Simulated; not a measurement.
# The cost of calculations on CuF4

CuF4 has 5 atoms, and is taken here as neutral and with spin multiplicity 2. A run at the PBE0-D4/def2-TZVPD level (208 basis functions) finished in 18 s, on 4 threads of an Arm Neoverse V1, building on an earlier run. Every run below took under five minutes.

Neighbour distances: Cu–F 1.77 Å. Single points, run with an electronic-structure code. Settings: def2-TZVPD (208 functions); unrestricted; no search from other starts; started from an earlier run. Each one ran with 4 threads of an Arm Neoverse V1.

| Method | Energy (hartree) | Wall time |
| --- | --- | --- |
| PBE-D4 | −2039.36826 | 17 s |
| r²SCAN-D4 | −2039.79850 | 94 s |
| PBE0-D4 | −2039.28887 | 18 s |

No ratio to PBE-D4 is drawn for r²SCAN-D4 or PBE0-D4, because of a start from an earlier run.

The PBE0-D4 run was launched with `dft run in.yaml --threads 4 --pin off --events-out ev --progress --plain --max-ram 3916MiB`.

Each time is the wall time of a single run on a shared host, where other jobs can slow it. The program was a development build of December 2026, and later builds may differ in speed. The results hold for the settings shown, and need not be converged.
